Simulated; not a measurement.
How long does HSE06 take for Li8Nb8AgO24?

The system is a supercell of composition Li8Nb8AgO24. A run at the HSE06 level (41 atoms, 1×1×1 shifted k mesh) needed 50 s, on 8 threads of an Intel Xeon Platinum 8581C (Emerald Rapids), building on an earlier run. Every run below took under a minute.

Cell: 41 atoms, edges of 5.550, 11.101 and 11.101 Å, angles of 55.7°, 10.63 Å³ per atom. Single points with forces, run with an electronic-structure code. Settings: a 1×1×1 shifted k mesh; spin-polarised; total moment held. Each run used 8 threads of an Intel Xeon Platinum 8581C (Emerald Rapids).

Method  Basis                         Gap (eV)  Largest force (eV/Å)  Net moment (μB)  Wall time  Notes
PBE     PAW (an earlier set), 550 eV  0.24      0.027                 1.00             5.2 s
r²SCAN  PAW (an earlier set), 500 eV  0.37      0.189                 1.00             10 s
HSE06   PAW (an earlier set), 420 eV  0.80      0.499                 1.00             50 s       started from an earlier run; also populations, field gradients and analysis of states

No ratio to PBE is drawn for r²SCAN or HSE06, since the runs differ in settings. At one k point in this cell, the results of HSE06 may be off.

The HSE06 run was launched with:
    dft run input.yaml --threads 8 --pin off --max-ram 18841MiB --backend cpu --events-out ev --progress --plain --runs-dir out

Each time is the wall time of a single run on a shared host, where other jobs can slow it. The times of the program are those of a development build of December 2026. With spin, its times can include a search for a lower state. Gaps lie between the cell's highest filled and lowest empty level on the k mesh. The 1×1×1 mesh is coarse, and a denser one would cost more. Results belong to these settings; their convergence is not shown here.
